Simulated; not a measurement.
# How long does CCSD(T) take for NH3Te?

NH3Te has 5 atoms, and is taken here as neutral and with spin multiplicity 1. A run at the CCSD(T)/def2-TZVPP level (123 basis functions) took 15 s, on 2 threads of an Arm Neoverse V1. Every run below took under a minute.

Neighbour distances: N–Te 1.89 Å, Te–H 1.70 Å, N–H 1.02 Å. Single points, run with an electronic-structure code. Settings: def2-TZVPP (123 functions); core potential. Hardware for each run: 2 threads of an Arm Neoverse V1.

| Method | Energy (hartree) | Correlation energy (hartree) | HOMO–LUMO gap (eV) | Wall time | Notes |
| --- | --- | --- | --- | --- | --- |
| PBE-D4 | −324.43664 | – | – | 1.1 s |  |
| r²SCAN-D4 | −324.57735 | – | – | 2.3 s |  |
| B3LYP-D4 | −324.60017 | – | – | 1.3 s |  |
| PBE0-D4 | −324.44774 | – | 5.73 | 1.3 s |  |
| ωB97M-V | −324.43869 | – | – | 5.5 s |  |
| CCSD(T) | −323.81461 | −0.71538 | – | 15 s | 5 frozen orbitals |

With matching settings and hardware, r²SCAN-D4 took about 2.2 times as long as PBE-D4, ωB97M-V about 5.2 times and CCSD(T) about 14 times.

The CCSD(T) run was launched with `dft run in.yaml --threads 2 --pin off --events-out ev --progress --plain --max-ram 4352MiB`.

Times are wall-clock times, each measured once on a host shared with other jobs, which makes it rough. The program was a development build of December 2026, and later builds may differ in speed. Unless noted, its times include a search for a lower state from other starts. Results belong to these settings; their convergence is not shown here.
